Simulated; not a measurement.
How long does r²SCAN take for CF2MgO?

CF2MgO has 5 atoms, and is taken here as neutral and with spin multiplicity 1. A run at the r²SCAN-D4/def2-SVP level (74 basis functions) took 4.2 s, on 1 thread of an AMD EPYC (Zen 3).

Neighbour distances: Mg–F 1.69 to 1.72 Å, Mg–O 1.94 Å, Mg–C 2.38 Å, C–O 1.12 Å. Single points, run with an electronic-structure code. Each run used 1 thread of an AMD EPYC (Zen 3).

Method     Basis                    Energy (hartree)  Wall time  Notes
r²SCAN-D4  def2-SVP (74 functions)  −512.69099        4.2 s      no search from other starts
HF         STO-3G (29 functions)    −504.45862        0.55 s

No ratio is drawn from the two times, since the runs differ in settings.

The r²SCAN-D4/def2-SVP run was launched with:
    dft run input.yaml --threads 1 --pin off --max-ram 2610MiB --events-out events.jsonl --progress --plain --runs-dir runs

Each time is the wall time of a single run on a host shared with other jobs, which makes it rough. The times of the program are those of a development build of December 2026. Unless noted, its times include a search for a lower state from other starts. Results belong to these settings; their convergence is not shown here.
